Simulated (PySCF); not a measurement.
# What PBE and PBE0 cost for C4H12SSi

C4H12SSi (SMILES CS[Si](C)(C)C) has 18 atoms, and is taken here as neutral and with spin multiplicity 1. An NMR calculation at the PBE0/def2-TZVP level (270 basis functions) took 48 s in PySCF, on 1 thread of an Arm Neoverse V1. Every run below took under a minute.

Neighbour distances: Si–S 2.16 Å, C–S 1.82 Å, Si–C 1.87 to 1.88 Å, C–H 1.10 Å. NMR calculations, computed with PySCF 2.14.0 (with in-house routines). Settings: density fitting. Hardware for each run: 1 thread of an Arm Neoverse V1.

| Method | Basis | Mean C shielding (ppm) | Mean H shielding (ppm) | HOMO–LUMO gap (eV) | Wall time | Notes |
| --- | --- | --- | --- | --- | --- | --- |
| LDA | pcSseg-1 (176 functions) | 178.2 | 30.19 | 5.15 | 25 s |  |
| PBE | pcSseg-1 (176 functions) | 177.1 | 30.57 | 5.23 | 32 s |  |
| PBE0 | def2-SVP (152 functions) | 191.0 | 30.79 | 7.55 | 18 s | also field gradients |
| PBE0 | def2-TZVP (270 functions) | 183.8 | 30.83 | 7.16 | 48 s | also field gradients |

No ratio to PBE/pcSseg-1 is drawn for PBE0/def2-SVP or PBE0/def2-TZVP, since the runs differ in settings.

Times are wall-clock times, each measured once on a host shared with other jobs, which makes it rough. The results hold for the settings shown, and need not be converged.
